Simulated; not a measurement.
# The cost of calculations on C5H6O2

C5H6O2 (SMILES OC1=CC(O)C=C1) has 13 atoms, and is taken here as neutral and with spin multiplicity 1. A run at the CCSD(T)/def2-SVP level (128 basis functions) finished in 12 s, on 2 threads of an Intel Xeon 6975P-C (Granite Rapids). Every run below took under a minute.

Neighbour distances: C–O 1.35 to 1.41 Å, C–C 1.34 to 1.52 Å, O–H 0.97 Å, C–H 1.09 to 1.11 Å. Single points, run with an electronic-structure code. Each one ran with 2 threads of an Intel Xeon 6975P-C (Granite Rapids).

| Method | Basis | Energy (hartree) | Correlation energy (hartree) | Wall time | Notes |
| --- | --- | --- | --- | --- | --- |
| MP2 | def2-TZVPP (301 functions) | −343.90777 | −1.26856 | 10 s | 7 frozen orbitals |
| CCSD(T) | def2-SVP (128 functions) | −343.34495 | −1.10546 | 12 s | 7 frozen orbitals |

No cost ratio is given, since the runs differ in settings.

Another geometry was used too. Neighbour distances: C–O 1.35 to 1.41 Å, C–C 1.33 to 1.51 Å, O–H 0.96 Å, C–H 1.07 to 1.10 Å. Single point, run with an electronic-structure code. Settings: def2-SVP (128 functions); no search from other starts. r²SCAN-D4 took 1.4 s on 2 threads of an Intel Xeon 6975P-C (Granite Rapids). Result: energy −344.08761 hartree, HOMO–LUMO gap 3.41 eV.

The CCSD(T)/def2-SVP run was launched with `dft run input.yaml --threads 2 --pin off --max-ram 5220MiB --events-out events.jsonl --progress --plain --runs-dir runs`.

Times are wall-clock times, each measured once on a host shared with other jobs, which makes it rough. The program was a development build of December 2026, and later builds may differ in speed. Unless noted, its times include a search for a lower state from other starts. Results belong to these settings; their convergence is not shown here.
